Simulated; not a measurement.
# The cost of calculations on CH3AlS2

CH3AlS2 has 7 atoms, and is taken here as neutral and with spin multiplicity 1. A run at the CCSD(T)/pcseg-1 level (83 basis functions) needed 4.5 s, on 1 thread of an Intel Xeon at 2.7 GHz.

Neighbour distances: Al–S 2.51 Å, C–S 1.54 to 1.56 Å, Al–H 1.56 to 1.57 Å. Single points, run with an electronic-structure code. Settings: pcseg-1 (83 functions). Hardware for each run: 1 thread of an Intel Xeon at 2.7 GHz.

| Method | Energy (hartree) | Correlation energy (hartree) | Wall time | Notes |
| --- | --- | --- | --- | --- |
| PBE-D3(BJ) | −1078.11452 | – | 1.4 s |  |
| RPBE | −1078.54725 | – | 1.8 s |  |
| B97M-V | −1078.35042 | – | 6.9 s |  |
| HF | −1076.43346 | – | 0.97 s |  |
| B3LYP-D4 | −1078.70225 | – | 2.3 s |  |
| PBE0-D3(BJ) | −1078.18334 | – | 2.3 s |  |
| revPBE0 | −1078.41828 | – | 2.2 s |  |
| B2PLYP | −1078.16673 | – | 4.2 s | 16 frozen orbitals |
| MP2 | −1076.90411 | −0.47065 | 1.4 s | 16 frozen orbitals |
| RPA@PBE | −1077.17331 | −0.77777 | 3.0 s | 16 frozen orbitals |
| CCSD(T) | −1076.95799 | −0.52453 | 4.5 s | 16 frozen orbitals |

At the same numerical settings on the same kind of machine, PBE0-D3(BJ) took about 1.6 times as long as PBE-D3(BJ), B2PLYP about 3.0 times and RPA@PBE about 2.1 times. No ratio to PBE-D3(BJ) is drawn for MP2 or CCSD(T), since the runs differ in settings. MP2 gives 90 % of the correlation energy of CCSD(T).

The CCSD(T) run was launched with `dft run in.yaml --threads 1 --pin off --max-ram 2610MiB --events-out events.jsonl --progress --plain --runs-dir runs`.

Each time is the wall time of a single run on a host shared with other jobs, which makes it rough. The program was a development build of December 2026, and later builds may differ in speed. Unless noted, its times include a search for a lower state from other starts. Results belong to these settings; their convergence is not shown here.
